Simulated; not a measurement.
# Timings for C6H9FS: HF and r²SCAN

C6H9FS (SMILES CC1C(S)C12CC2F) has 17 atoms, and is taken here as neutral and with spin multiplicity 1. A run at the r²SCAN-D4/def2-SVP level (161 basis functions) finished in 2.6 s, on 4 threads of an Arm Neoverse V1. Every run below took under ten seconds.

Neighbour distances include: C–S 1.80 Å, C–F 1.36 Å, C–C 1.47 to 1.52 Å, S–H 1.33 Å. Single points, run with an electronic-structure code. Hardware for each run: 4 threads of an Arm Neoverse V1.
- r²SCAN-D4 (def2-SVP, 161 functions; no search from other starts): 2.6 s; energy −731.43311 hartree
- HF (STO-3G, 53 functions): 0.26 s; energy −720.81160 hartree

No cost ratio is given, since the runs differ in settings.

The r²SCAN-D4/def2-SVP run was launched with `dft run input.yaml --threads 4 --pin off --max-ram 7830MiB --events-out events.jsonl --progress --plain --runs-dir runs`.

Times are wall-clock times, each measured once on a shared host, where other jobs can slow it. The program was a development build of December 2026, and later builds may differ in speed. Unless noted, its times include a search for a lower state from other starts. The results hold for the settings shown, and need not be converged.
